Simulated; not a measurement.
# ZnAl2Te4: results and run times by method

The system is a crystal of composition ZnAl2Te4. A relaxation of cell and atoms at the r²SCAN+rVV10 level (7 atoms, 6×6×6 k mesh) took 3.6 min, on 4 threads of an Arm Neoverse V1.

Starting cell: 7 atoms, space group R-3m, edges of 12.762 Å, angles of 18.1°, 25.05 Å³ per atom. Relaxation of cell and atoms, computed with an electronic-structure code. Settings: plane waves to 500 eV with PAW; a 6×6×6 k mesh; no spin polarisation. r²SCAN+rVV10 took 3.6 min on 4 threads of an Arm Neoverse V1. Result: relaxed volume 26.25 Å³/atom, no gap.

Starting cell: 7 atoms, space group R-3m, edges of 14.001 Å, angles of 17.5°, 30.95 Å³ per atom. Relaxation of cell and atoms, computed with an electronic-structure code. Settings: plane waves to 420 eV with PAW; a 6×6×6 k mesh; no spin polarisation. PBEsol took 56 s on 4 threads of an Arm Neoverse V1. Result: relaxed volume 25.05 Å³/atom, no gap.

The r²SCAN+rVV10 run was launched with `dft run input.yaml --threads 4 --pin off --max-ram 4608MiB --backend cpu --events-out ev --progress --plain --runs-dir out`.

Each time is the wall time of a single run on a host shared with other jobs, which makes it rough. The times of the program are those of a development build of December 2026. Results belong to these settings; their convergence is not shown here.
